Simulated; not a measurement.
# The cost of calculations on C5H8FNS

C5H8FNS (SMILES CSC(F)CCC#N) has 16 atoms, and is taken here as neutral and with spin multiplicity 1. A run at the r²SCAN-D4/def2-SVP level (156 basis functions) took 2.4 s, on 4 threads of an Arm Neoverse V1. Every run below took under ten seconds.

Neighbour distances include: C–S 1.82 to 1.83 Å, C–F 1.37 Å, C–N 1.14 Å, C–C 1.44 to 1.53 Å. Single points, computed with an electronic-structure code. Each one ran with 4 threads of an Arm Neoverse V1.

| Method | Basis | Energy (hartree) | Wall time | Notes |
| --- | --- | --- | --- | --- |
| r²SCAN-D4 | def2-SVP (156 functions) | −747.50453 | 2.4 s | no search from other starts |
| HF | STO-3G (52 functions) | −736.63240 | 0.24 s |  |

No cost ratio is given, since the runs differ in settings.

The r²SCAN-D4/def2-SVP run was launched with `dft run input.yaml --threads 4 --pin off --max-ram 7830MiB --events-out events.jsonl --progress --plain --runs-dir runs`.

Times are wall-clock times, each measured once on a host shared with other jobs, which makes it rough. The program was a development build of December 2026, and later builds may differ in speed. Unless noted, its times include a search for a lower state from other starts. Results belong to these settings; their convergence is not shown here.
